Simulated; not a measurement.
Timings for CH2NOP: PBE, CCSD(T) and more

CH2NOP has 6 atoms, and is taken here with a charge of +1 and with spin multiplicity 2. A run at the CCSD(T)/def2-TZVPP level (163 basis functions) took 2.0 min, on 2 threads of an Arm Neoverse V1. Every run below took under five minutes.

Neighbour distances: P–N 1.70 Å, C–O 1.16 Å, C–N 1.20 Å, P–H 1.42 Å. Single points, run with an electronic-structure code. Settings: unrestricted. Hardware for each run: 2 threads of an Arm Neoverse V1.

Method     Basis                       Energy (hartree)  Correlation energy (hartree)  Wall time  Notes
PBE-D4     def2-TZVPP (163 functions)  −510.03393        –                             3.3 s
r²SCAN-D4  def2-TZVPP (163 functions)  −510.25616        –                             8.0 s
B3LYP-D4   def2-TZVPP (163 functions)  −510.39011        –                             4.8 s
PBE0-D4    def2-TZVPP (163 functions)  −510.04812        –                             4.6 s
ωB97M-V    def2-TZVPP (163 functions)  −510.28736        –                             14 s
B2PLYP     def2-TZVPP (163 functions)  −510.12176        –                             10 s       8 frozen orbitals
MP2        def2-QZVPP (301 functions)  −509.59541        −0.74038                      44 s       8 frozen orbitals
CCSD(T)    def2-TZVPP (163 functions)  −509.57948        −0.74163                      2.0 min    8 frozen orbitals

No ratio to PBE-D4/def2-TZVPP is drawn for the higher levels, because of different settings or searches for a lower state.

The CCSD(T)/def2-TZVPP run was launched with:
    dft run in.yaml --threads 2 --pin off --events-out ev --progress --plain --max-ram 4352MiB

Each time is the wall time of a single run on a shared host, where other jobs can slow it. The times of the program are those of a development build of December 2026. Unless noted, its times include a search for a lower state from other starts. Results belong to these settings; their convergence is not shown here.
